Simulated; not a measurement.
# What MP2 and CCSD(T) cost for C3H11NZr

C3H11NZr has 16 atoms, and is taken here as neutral and with spin multiplicity 1. A run at the CCSD(T)/def2-SVP level (142 basis functions) took 50 s, on 2 threads of an Arm Neoverse V2. Every run below took under a minute.

Neighbour distances include: Zr–N 2.00 Å, Zr–C 2.20 to 2.91 Å, C–N 1.44 Å, Zr–H 1.87 Å. Single points, computed with an electronic-structure code. Settings: core potential. Each one ran with 2 threads of an Arm Neoverse V2.
- MP2 (def2-TZVPP, 334 functions; 4 frozen orbitals): 11 s; energy −222.14792 hartree, correlation energy −1.11076 hartree
- CCSD(T) (def2-SVP, 142 functions; 4 frozen orbitals): 50 s; energy −221.79106 hartree, correlation energy −0.96169 hartree

No ratio is drawn from the two times, since the runs differ in settings.

The CCSD(T)/def2-SVP run was launched with `dft run input.yaml --threads 2 --pin off --max-ram 6090MiB --events-out events.jsonl --progress --plain --runs-dir runs`.

Each time is the wall time of a single run on a host shared with other jobs, which makes it rough. The times of the program are those of a development build of December 2026. Unless noted, its times include a search for a lower state from other starts. The results hold for the settings shown, and need not be converged.
